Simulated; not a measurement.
# GaAl15O24 at 3 levels of theory: results, times and hardware

The system is a supercell of composition GaAl15O24 with a charge of +1 per cell. A run at the HSE06 level (40 atoms, 1×1×1 shifted k mesh) took 76 s, on 8 threads of an AMD EPYC 7R43 (Zen 3), building on an earlier run. Every run below took under five minutes.

Cell: 40 atoms, edges of 5.181, 10.361 and 10.361 Å, angles of 55.3°, 8.76 Å³ per atom. Single points with forces, run with an electronic-structure code. Settings: a 1×1×1 shifted k mesh; spin-polarised; total moment held. Each run used 8 threads of an AMD EPYC 7R43 (Zen 3).

| Method | Basis | Gap (eV) | Largest force (eV/Å) | Net moment (μB) | Wall time | Notes |
| --- | --- | --- | --- | --- | --- | --- |
| PBE | PAW (an earlier set), 550 eV | 0.06 | 0.010 | 1.00 | 6.8 s |  |
| r²SCAN | PAW (an earlier set), 500 eV | 0.09 | 0.149 | 1.00 | 12 s |  |
| HSE06 | PAW (an earlier set), 420 eV | 0.59 | 0.196 | 1.00 | 76 s | started from an earlier run; also populations, field gradients and analysis of states |

No ratio to PBE is drawn for r²SCAN or HSE06, since the runs differ in settings. At one k point in this cell, the results of HSE06 may be off.

The HSE06 run was launched with `dft run input.yaml --threads 8 --pin off --max-ram 18841MiB --backend cpu --events-out ev --progress --plain --runs-dir out`.

Each time is the wall time of a single run on a shared host, where other jobs can slow it. The times of the program are those of a development build of December 2026. With spin, its times can include a search for a lower state. Gaps lie between the cell's highest filled and lowest empty level on the k mesh. The 1×1×1 mesh is coarse, and a denser one would cost more. Results belong to these settings; their convergence is not shown here.
